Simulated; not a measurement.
# C2H5AlF at 3 levels of theory: results, times and hardware

C2H5AlF has 9 atoms, and is taken here as neutral and with spin multiplicity 2. A run at the CCSD(T)/def2-SVP level (85 basis functions) needed 8.4 s, on 2 threads of an Arm Neoverse V2. Every run below took under ten seconds.

Neighbour distances include: Al–F 1.68 Å, Al–C 2.09 Å, C–C 1.45 Å, Al–H 1.57 Å. Single points, run with an electronic-structure code. Settings: unrestricted. Each run used 2 threads of an Arm Neoverse V2.

| Method | Basis | Energy (hartree) | Correlation energy (hartree) | Wall time | Notes |
| --- | --- | --- | --- | --- | --- |
| MP2 | def2-TZVPP (205 functions) | −420.78100 | −0.66528 | 3.6 s | 8 frozen orbitals |
| CCSD(T) | def2-SVP (85 functions) | −420.38856 | −0.57523 | 8.4 s | 8 frozen orbitals |

No ratio is drawn from the two times, since the runs differ in settings.

Another geometry was used too. Neighbour distances include: Al–F 1.65 Å, Al–C 2.08 Å, C–C 1.48 Å, Al–H 1.52 Å. Single point, computed with an electronic-structure code. Settings: def2-SVP (85 functions); unrestricted; no search from other starts. r²SCAN-D4 took 2.1 s on 2 threads of an Arm Neoverse V2. Result: energy −421.17599 hartree.

The CCSD(T)/def2-SVP run was launched with `dft run input.yaml --threads 2 --pin off --max-ram 4350MiB --events-out events.jsonl --progress --plain --runs-dir runs`.

Times are wall-clock times, each measured once on a host shared with other jobs, which makes it rough. The times of the program are those of a development build of December 2026. Unless noted, its times include a search for a lower state from other starts. Results belong to these settings; their convergence is not shown here.
